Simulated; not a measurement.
# What PBE and r²SCAN cost for LuHg2Cd

The system is a crystal of composition LuHg2Cd. A relaxation of cell and atoms at the r²SCAN level (4 atoms, 12×12×12 k mesh) took 2.8 min, on 1 thread of an Arm Neoverse V1. Every run below took under five minutes.

Starting cell: 4 atoms, space group Fm-3m, edges of 4.988 Å, angles of 60°, 21.94 Å³ per atom. Relaxations of cell and atoms, run with an electronic-structure code. Settings: a 12×12×12 k mesh; no spin polarisation. Each run used 1 thread of an Arm Neoverse V1.

| Method | Basis | Relaxed volume (Å³/atom) | Gap (eV) | Wall time |
| --- | --- | --- | --- | --- |
| PBE | PAW, 420 eV | 22.82 | none | 2.2 min |
| r²SCAN | PAW, 500 eV | 21.98 | none | 2.8 min |

No ratio is drawn from the two times, since the runs differ in settings.

The r²SCAN run was launched with `dft run input.yaml --threads 1 --pin off --max-ram 2560MiB --backend cpu --events-out ev --progress --plain --runs-dir out`.

Times are wall-clock times, each measured once on a host shared with other jobs, which makes it rough. The times of the program are those of a development build of December 2026. The results hold for the settings shown, and need not be converged.
